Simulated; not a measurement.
How long does CCSD(T) take for C2H4ClNOSi?

C2H4ClNOSi (SMILES CO[SiH](Cl)C#N) has 10 atoms, and is taken here as neutral and with spin multiplicity 1. A run at the CCSD(T)/def2-TZVPP level (264 basis functions) took 3.8 min, on 4 threads of an Arm Neoverse V1.

Neighbour distances include: Si–Cl 2.04 Å, Si–O 1.61 Å, Si–C 1.85 Å, C–O 1.42 Å. Single points, computed with an electronic-structure code. Each one ran with 4 threads of an Arm Neoverse V1.

Method        Basis                       Energy (hartree)  Correlation energy (hartree)  HOMO–LUMO gap (eV)  Dipole (D)  Wall time  Notes
LDA           def2-TZVPP (264 functions)  −954.12193        –                             5.66                –           1.4 s
BLYP-D4       def2-TZVPP (264 functions)  −958.43856        –                             5.87                –           2.4 s
B97M-V        def2-TZVPP (264 functions)  −958.25617        –                             6.49                –           12 s
r²SCAN-D4     def2-TZVPP (264 functions)  −958.31053        –                             6.35                2.91        5.5 s      also forces
CAM-B3LYP-D4  def2-TZVPP (264 functions)  −958.41908        –                             10.94               –           4.3 s
HSE06-D4      def2-TZVPP (264 functions)  −957.94506        –                             7.55                –           4.3 s
PBE0-D4       def2-TZVPP (264 functions)  −957.97015        –                             8.34                –           3.9 s
PBE-QIDH      def2-TZVPP (264 functions)  −957.76857        –                             –                   –           7.5 s      14 frozen orbitals
MP2           def2-QZVPP (488 functions)  −957.17554        −1.12464                      –                   –           25 s       14 frozen orbitals
RPA@PBE       def2-TZVPP (264 functions)  −957.62011        −1.67018                      –                   –           6.0 s      14 frozen orbitals
CCSD(T)       def2-TZVPP (264 functions)  −957.14810        −1.12841                      –                   –           3.8 min    14 frozen orbitals

On like hardware and at like settings, PBE-QIDH/def2-TZVPP took about 5.2 times as long as LDA/def2-TZVPP, RPA@PBE/def2-TZVPP about 4.1 times and CCSD(T)/def2-TZVPP about 160 times. No ratio to LDA/def2-TZVPP is drawn for r²SCAN-D4/def2-TZVPP or MP2/def2-QZVPP, since the runs differ in settings.

The CCSD(T)/def2-TZVPP run was launched with:
    dft run in.yaml --threads 4 --pin off --events-out ev --progress --plain --max-ram 10444MiB

Times are wall-clock times, each measured once on a shared host, where other jobs can slow it. The times of the program are those of a development build of December 2026. Unless noted, its times include a search for a lower state from other starts. Results belong to these settings; their convergence is not shown here.
